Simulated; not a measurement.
# How long does CCSD(T) take for SnSiF6?

SnSiF6 (SMILES F[Si](F)(F)[Sn]([F])([F])[F]) has 8 atoms, and is taken here as neutral and with spin multiplicity 1. A run at the CCSD(T)/def2-SVP level (128 basis functions) took 15 s, on 8 threads of an Arm Neoverse V2. Every run below took under a minute.

Neighbour distances: Sn–Si 2.56 Å, Sn–F 1.89 Å, Si–F 1.57 Å. Single points, computed with an electronic-structure code. Settings: core potential. Each one ran with 8 threads of an Arm Neoverse V2.

| Method | Basis | Energy (hartree) | Correlation energy (hartree) | HOMO–LUMO gap (eV) | Dipole (D) | Wall time | Notes |
| --- | --- | --- | --- | --- | --- | --- | --- |
| LDA | def2-TZVPP (278 functions) | −1098.18366 | – | 5.43 | – | 1.0 s |  |
| BLYP-D4 | def2-TZVPP (278 functions) | −1103.38255 | – | 5.51 | – | 1.5 s |  |
| B97M-V | def2-TZVPP (278 functions) | −1103.16670 | – | 6.34 | – | 5.0 s |  |
| r²SCAN-D4 | def2-TZVPP (278 functions) | −1103.27407 | – | 6.27 | 3.15 | 3.5 s | also forces |
| HSE06-D4 | def2-TZVPP (278 functions) | −1102.73978 | – | 7.33 | – | 2.9 s |  |
| LC-ωPBE | def2-TZVPP (278 functions) | −1103.07122 | – | 13.05 | – | 2.0 s |  |
| PBE0-D4 | def2-TZVPP (278 functions) | −1102.77146 | – | 8.10 | – | 2.7 s |  |
| PBE-QIDH | def2-TZVPP (278 functions) | −1102.42155 | – | – | – | 4.8 s | 15 frozen orbitals |
| MP2 | def2-TZVPP (278 functions) | −1101.43434 | −1.91389 | – | – | 3.3 s | 15 frozen orbitals |
| RPA@PBE | def2-TZVPP (278 functions) | −1102.19530 | −2.80399 | – | – | 6.5 s | 15 frozen orbitals |
| CCSD(T) | def2-SVP (128 functions) | −1099.93385 | −1.33588 | – | – | 15 s | 15 frozen orbitals |

At the same numerical settings on the same kind of machine, PBE-QIDH/def2-TZVPP took about 4.8 times as long as LDA/def2-TZVPP, MP2/def2-TZVPP about 3.3 times and RPA@PBE/def2-TZVPP about 6.5 times. No ratio to LDA/def2-TZVPP is drawn for r²SCAN-D4/def2-TZVPP or CCSD(T)/def2-SVP, since the runs differ in settings.

The CCSD(T)/def2-SVP run was launched with `dft run in.yaml --threads 8 --pin off --events-out ev --progress --plain --max-ram 18278MiB`.

Each time is the wall time of a single run on a shared host, where other jobs can slow it. The times of the program are those of a development build of December 2026. Unless noted, its times include a search for a lower state from other starts. The results hold for the settings shown, and need not be converged.
